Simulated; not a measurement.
What PBE and r²SCAN cost for TaRu2In

The system is a crystal of composition TaRu2In. A relaxation of cell and atoms at the r²SCAN level (4 atoms, 12×12×12 k mesh) needed 2.3 min, on 1 thread of an Arm Neoverse V1. Every run below took under five minutes.

Starting cell: 4 atoms, space group Fm-3m, edges of 4.508 Å, angles of 60°, 16.19 Å³ per atom. Relaxations of cell and atoms, run with an electronic-structure code. Settings: a 12×12×12 k mesh; no spin polarisation.

Method  Basis        Relaxed volume (Å³/atom)  Gap (eV)  Wall time  Hardware
PBE     PAW, 420 eV  16.17                     none      33 s       1 thread, Arm Neoverse V2
r²SCAN  PAW, 500 eV  15.85                     none      2.3 min    1 thread, Arm Neoverse V1

No ratio is drawn from the two times, since the runs differ in hardware and settings.

The r²SCAN run was launched with:
    dft run input.yaml --threads 1 --pin off --max-ram 2560MiB --backend cpu --events-out ev --progress --plain --runs-dir out

Each time is the wall time of a single run on a shared host, where other jobs can slow it. The program was a development build of December 2026, and later builds may differ in speed. Results belong to these settings; their convergence is not shown here.
